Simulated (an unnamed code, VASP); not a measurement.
# TiTe2: results and run times by method

The system is a crystal of composition TiTe2. A run at the HSE06 level (3 atoms, 4×4×4 k mesh) finished in 2.1 min in the unnamed code, on 2 threads of an Arm Neoverse N1.

Cell: 3 atoms, space group Fm-3m, edges of 4.865 Å, angles of 60°, 27.14 Å³ per atom. Single points with forces and stress, computed with the unnamed code. Settings: no spin polarisation. Each one ran with 2 threads of an Arm Neoverse N1.

| Method | Basis | k mesh | Gap (eV) | Pressure (GPa) | Wall time | Notes |
| --- | --- | --- | --- | --- | --- | --- |
| PBE | PAW, 420 eV | 6×6×6 | none | −0.2 | 5.3 s | also bands on a path and fields on a grid |
| r²SCAN | PAW, 500 eV | 6×6×6 | none | 0.0 | 6.4 s | also bands on a path |
| HSE06 | PAW, 420 eV | 4×4×4 | none | −0.9 | 2.1 min | also bands on a path |
| PBE0 | PAW, 420 eV | 4×4×4 | none | −1.1 | 43 s | also fields on a grid |

No ratio to PBE is drawn for r²SCAN, HSE06 or PBE0, since the runs differ in settings.

Starting cell: 3 atoms, space group Fm-3m, edges of 4.859 Å, angles of 60°, 27.04 Å³ per atom. Relaxations of cell and atoms, run with VASP 6.6.1. Settings: plane waves to 600 eV with PAW (Te, Ti_sv); a 6×6×6 k mesh; no spin polarisation. Each run used 1 MPI rank on an Intel Xeon 6975P-C (Granite Rapids).

| Method | Relaxed volume (Å³/atom) | Gap (eV) |
| --- | --- | --- |
| LDA | 25.16 | none |
| r²SCAN | 27.19 | none |

The cell relaxes to 27.19 Å³ per atom with r²SCAN, against 25.16 with LDA.

Starting cell: 3 atoms, space group Fm-3m, edges of 4.865 Å, angles of 60°, 27.14 Å³ per atom. Relaxation of cell and atoms, computed with VASP 6.6.1. Settings: plane waves to 600 eV with PAW (Te, Ti_sv); a 4×4×4 k mesh; no spin polarisation. HSE06 result: relaxed volume 26.66 Å³/atom, no gap.

The HSE06 (unnamed code) run was launched with `dft run input.yaml --threads 2 --pin off --max-ram 2211MiB --backend cpu --events-out ev --progress --plain --runs-dir out`.

Each time is the wall time of a single run on a shared host, where other jobs can slow it. The times of the unnamed code are those of a development build of December 2026. Results belong to these settings; their convergence is not shown here.
